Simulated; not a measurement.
# What LDA and CCSD(T) cost for B2H4SO

B2H4SO (SMILES BB(O)S) has 8 atoms, and is taken here as neutral and with spin multiplicity 1. A run at the CCSD(T)/def2-TZVPP level (191 basis functions) finished in 51 s, on 2 threads of an Arm Neoverse V2. Every run below took under a minute.

Neighbour distances include: B–S 1.83 Å, B–O 1.36 Å, B–B 1.67 Å, S–H 1.34 Å. Single points, run with an electronic-structure code. Hardware for each run: 2 threads of an Arm Neoverse V2.

| Method | Basis | Energy (hartree) | Correlation energy (hartree) | HOMO–LUMO gap (eV) | Dipole (D) | Wall time | Notes |
| --- | --- | --- | --- | --- | --- | --- | --- |
| LDA | def2-TZVPP (191 functions) | −523.11723 | – | 3.17 | – | 1.1 s |  |
| BLYP-D4 | def2-TZVPP (191 functions) | −525.59019 | – | 3.34 | – | 2.2 s |  |
| B97M-V | def2-TZVPP (191 functions) | −525.52182 | – | 3.94 | – | 9.5 s |  |
| r²SCAN-D4 | def2-TZVPP (191 functions) | −525.52243 | – | 3.97 | 1.94 | 4.6 s | also forces |
| HSE06-D4 | def2-TZVPP (191 functions) | −525.31705 | – | 4.73 | – | 3.1 s |  |
| PBE0-D4 | def2-TZVPP (191 functions) | −525.33202 | – | 5.51 | – | 2.6 s |  |
| ωB97X-V | def2-TZVPP (191 functions) | −525.52467 | – | 10.02 | – | 7.5 s |  |
| B2PLYP | def2-TZVPP (191 functions) | −525.39307 | – | – | – | 5.5 s | 8 frozen orbitals |
| MP2 | def2-QZVPP (361 functions) | −524.87828 | −0.65986 | – | – | 18 s | 8 frozen orbitals |
| RPA@PBE | def2-TZVPP (191 functions) | −525.19243 | −1.03657 | – | – | 4.3 s | 8 frozen orbitals |
| CCSD(T) | def2-TZVPP (191 functions) | −524.88073 | −0.67953 | – | – | 51 s | 8 frozen orbitals |

At the same numerical settings on the same kind of machine, B2PLYP/def2-TZVPP took about 5.0 times as long as LDA/def2-TZVPP, RPA@PBE/def2-TZVPP about 3.9 times and CCSD(T)/def2-TZVPP about 46 times. No ratio to LDA/def2-TZVPP is drawn for r²SCAN-D4/def2-TZVPP or MP2/def2-QZVPP, since the runs differ in settings.

The CCSD(T)/def2-TZVPP run was launched with `dft run in.yaml --threads 2 --pin off --events-out ev --progress --plain --max-ram 4352MiB`.

Times are wall-clock times, each measured once on a host shared with other jobs, which makes it rough. The times of the program are those of a development build of December 2026. Unless noted, its times include a search for a lower state from other starts. The results hold for the settings shown, and need not be converged.
